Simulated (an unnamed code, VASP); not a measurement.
# TiTe2 at 2 levels of theory: results, times and hardware

The system is a crystal of composition TiTe2. A relaxation of cell and atoms at the r²SCAN+U level (6 atoms, 10×10×10 k mesh) finished in 9.2 min in the unnamed code, on 1 thread of an AMD EPYC 7R43 (Zen 3).

Starting cell: 6 atoms, space group I4_1/amd, edges of 7.544 Å, angles of 136.8°, 136.8° and 62.7°, 33.10 Å³ per atom. Relaxation of cell and atoms, computed with the unnamed code. Settings: plane waves to 500 eV with PAW; a 10×10×10 k mesh; no spin polarisation. r²SCAN+U (U = 4 eV on Ti) took 9.2 min on 1 thread of an AMD EPYC 7R43 (Zen 3). Result: relaxed volume 33.09 Å³/atom, gap 0.13 eV.

Another cell: 6 atoms, space group I4_1/amd, edges of 6.529 Å, angles of 130.9°, 130.9° and 72°, 25.93 Å³ per atom. Single point with forces and stress, computed with VASP 6.6.1. Settings: plane waves to 500 eV with PAW (Te, Ti_sv); a 6×6×6 k mesh; no spin polarisation; PBEsol. Result: no gap, pressure 0.0 GPa, largest force 0.007 eV/Å.

The r²SCAN+U run was launched with `dft run input.yaml --threads 1 --pin off --max-ram 2560MiB --backend cpu --events-out ev --progress --plain --runs-dir out`.

Each time is the wall time of a single run on a shared host, where other jobs can slow it. The times of the unnamed code are those of a development build of December 2026. Gaps are read on the k mesh, which can miss the band edges. Results belong to these settings; their convergence is not shown here.
